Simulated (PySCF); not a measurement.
# NdHSO at 4 levels of theory: results, times and hardware

NdHSO has 4 atoms, and is taken here with a charge of +1 and with spin multiplicity 1. A run at the ωB97X level (67 basis functions) took 3.2 s in PySCF, on 2 threads of an Arm Neoverse V1, building on an earlier run. Every run below took under ten seconds.

Neighbour distances: Nd–S 2.29 Å, Nd–O 1.99 Å, Nd–H 2.86 Å, O–H 0.98 Å. Single points with forces, run with PySCF 2.14.0. Settings: Nd lcecp-2-SVP with ECP48, S def2-SVP, O def2-SVP, H def2-SVP (67 functions); density fitting; 2 f electrons in the core, outside the multiplicity; started from an earlier run. Hardware for each run: 2 threads of an Arm Neoverse V1.
- BLYP: 2.9 s; energy −513.60323 hartree, HOMO–LUMO gap 2.18 eV
- M06-L: 3.4 s; energy −513.63234 hartree, HOMO–LUMO gap 3.18 eV
- r²SCAN: 3.5 s; energy −513.59153 hartree, HOMO–LUMO gap 2.93 eV
- ωB97X: 3.2 s; energy −513.58679 hartree, HOMO–LUMO gap 8.43 eV

No ratio to BLYP is drawn for M06-L, r²SCAN or ωB97X, because of a start from an earlier run.

The ωB97X run was launched with `OMP_NUM_THREADS=2 python run.py`.

Times are wall-clock times, each measured once on a host shared with other jobs, which makes it rough. The results hold for the settings shown, and need not be converged.
